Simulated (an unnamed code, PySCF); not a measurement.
# Timings for C3H6FN: r²SCAN, CCSD(T) and more

C3H6FN (SMILES C=C(F)CN) has 11 atoms, and is taken here as neutral and with spin multiplicity 1. A run at the CCSD(T)/def2-SVP level (100 basis functions) needed 13 s in the unnamed code, on 2 threads of an Intel Xeon at 2.7 GHz.

Neighbour distances include: C–F 1.36 Å, C–N 1.46 Å, C–C 1.34 to 1.50 Å, N–H 1.03 Å. Single points, computed with the unnamed code. Hardware for each run: 2 threads of an Intel Xeon at 2.7 GHz.
- MP2 (def2-TZVPP, 239 functions; 5 frozen orbitals): 8.7 s; energy −272.01960 hartree, correlation energy −0.95738 hartree
- CCSD(T) (def2-SVP, 100 functions; 5 frozen orbitals): 13 s; energy −271.57171 hartree, correlation energy −0.83030 hartree

No cost ratio is given, since the runs differ in settings.

Another geometry was used too. Neighbour distances include: C–F 1.36 Å, C–N 1.45 Å, C–C 1.32 to 1.51 Å, N–H 1.01 Å. NMR calculation, run with PySCF 2.14.0 (with in-house routines). Settings: pcSseg-1 (115 functions); density fitting; PBE0. Result: mean C shielding 79.5 ppm, mean H shielding 28.76 ppm, HOMO–LUMO gap 7.83 eV.

Another geometry was used too. Neighbour distances include: C–F 1.36 Å, C–N 1.46 Å, C–C 1.32 to 1.50 Å, N–H 1.01 to 1.02 Å. Single point, computed with the unnamed code. Settings: def2-SVP (100 functions); no search from other starts. r²SCAN-D4 took 2.2 s on 2 threads of an Intel Xeon at 2.7 GHz. Result: energy −272.13796 hartree.

The CCSD(T)/def2-SVP run was launched with `dft run input.yaml --threads 2 --pin off --max-ram 4350MiB --events-out events.jsonl --progress --plain --runs-dir runs`.

Times are wall-clock times, each measured once on a host shared with other jobs, which makes it rough. The times of the unnamed code are those of a development build of December 2026. Unless noted, its times include a search for a lower state from other starts. Results belong to these settings; their convergence is not shown here.
